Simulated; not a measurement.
# How long does CCSD(T) take for CH5BrGeOSi?

CH5BrGeOSi (SMILES O=[CH][GeH2][SiH2]Br) has 10 atoms, and is taken here as neutral and with spin multiplicity 1. A run at the CCSD(T)/def2-SVP level (135 basis functions) took 69 s, on 2 threads of an Intel Xeon at 2.5 GHz (Skylake/Cascade Lake).

Neighbour distances include: Si–Br 2.24 Å, Ge–Si 2.38 Å, Ge–C 2.01 Å, C–O 1.21 Å. Single points, computed with an electronic-structure code. Hardware for each run: 2 threads of an Intel Xeon at 2.5 GHz (Skylake/Cascade Lake).
- MP2 (def2-TZVPP, 270 functions; 25 frozen orbitals): 35 s; energy −5053.47886 hartree, correlation energy −1.03901 hartree
- CCSD(T) (def2-SVP, 135 functions; 25 frozen orbitals): 69 s; energy −5052.54607 hartree, correlation energy −0.92788 hartree

No cost ratio is given, since the runs differ in settings.

Another geometry was used too. Neighbour distances include: Si–Br 2.22 Å, Ge–Si 2.34 Å, Ge–C 1.99 Å, C–O 1.20 Å. Single point, computed with an electronic-structure code. Settings: def2-SVP (135 functions); no search from other starts. r²SCAN-D4 took 5.7 s on 2 threads of an Intel Xeon at 2.5 GHz (Skylake/Cascade Lake). Result: energy −5056.15198 hartree, HOMO–LUMO gap 3.47 eV.

The CCSD(T)/def2-SVP run was launched with `dft run input.yaml --threads 2 --pin off --max-ram 5220MiB --events-out events.jsonl --progress --plain --runs-dir runs`.

Each time is the wall time of a single run on a shared host, where other jobs can slow it. The times of the program are those of a development build of December 2026. Unless noted, its times include a search for a lower state from other starts. Results belong to these settings; their convergence is not shown here.
